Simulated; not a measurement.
How long does PBE0 take for C10H19GeN?

C10H19GeN has 31 atoms, and is taken here with a charge of +1 and with spin multiplicity 2. A run at the PBE0-D4/def2-SVP level (281 basis functions) needed 16 s, on 4 threads of an Intel Xeon at 2.6 GHz.

Neighbour distances include: Ge–N 1.84 Å, Ge–C 1.94 to 1.95 Å, C–N 1.45 Å, C–C 1.34 to 1.53 Å. Single points, computed with an electronic-structure code. Settings: def2-SVP (281 functions); unrestricted; no search from other starts. Hardware for each run: 4 threads of an Intel Xeon at 2.6 GHz.

Method   Energy (hartree)  Wall time  Notes
LDA      −2516.01495       4.6 s      started from an earlier run
PBE-D4   −2522.43479       8.0 s      started from an earlier run
PBE0-D4  −2522.55396       16 s

No ratio to PBE-D4 is drawn for PBE0-D4, since the runs differ in settings.

The PBE0-D4 run was launched with:
    dft run in.yaml --threads 4 --pin off --events-out ev --progress --plain --max-ram 6963MiB

Times are wall-clock times, each measured once on a shared host, where other jobs can slow it. The times of the program are those of a development build of December 2026. Results belong to these settings; their convergence is not shown here.
